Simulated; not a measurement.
# How long does CCSD(T) take for C2H5NSi?

C2H5NSi (SMILES CC#[Si]N) has 9 atoms, and is taken here as neutral and with spin multiplicity 1. A run at the CCSD(T)/def2-TZVPP level (205 basis functions) needed 67 s, on 2 threads of an Arm Neoverse V2. Every run below took under five minutes.

Neighbour distances include: Si–N 1.70 Å, Si–C 1.67 Å, C–C 1.45 Å, N–H 1.00 Å. Single points, run with an electronic-structure code. Settings: def2-TZVPP (205 functions). Hardware for each run: 2 threads of an Arm Neoverse V2.

| Method | Energy (hartree) | Correlation energy (hartree) | HOMO–LUMO gap (eV) | Wall time | Notes |
| --- | --- | --- | --- | --- | --- |
| PBE-D4 | −423.10414 | – | – | 2.0 s |  |
| r²SCAN-D4 | −423.31119 | – | – | 4.4 s |  |
| B3LYP-D4 | −423.45234 | – | – | 2.4 s |  |
| PBE0-D4 | −423.13369 | – | 2.91 | 2.7 s |  |
| ωB97M-V | −423.33091 | – | – | 8.5 s |  |
| CCSD(T) | −422.68928 | −0.72075 | – | 67 s | 8 frozen orbitals |

With matching settings and hardware, r²SCAN-D4 took about 2.1 times as long as PBE-D4, ωB97M-V about 4.2 times and CCSD(T) about 32 times.

The CCSD(T) run was launched with `dft run in.yaml --threads 2 --pin off --events-out ev --progress --plain --max-ram 4352MiB`.

Times are wall-clock times, each measured once on a shared host, where other jobs can slow it. The times of the program are those of a development build of December 2026. Unless noted, its times include a search for a lower state from other starts. Results belong to these settings; their convergence is not shown here.
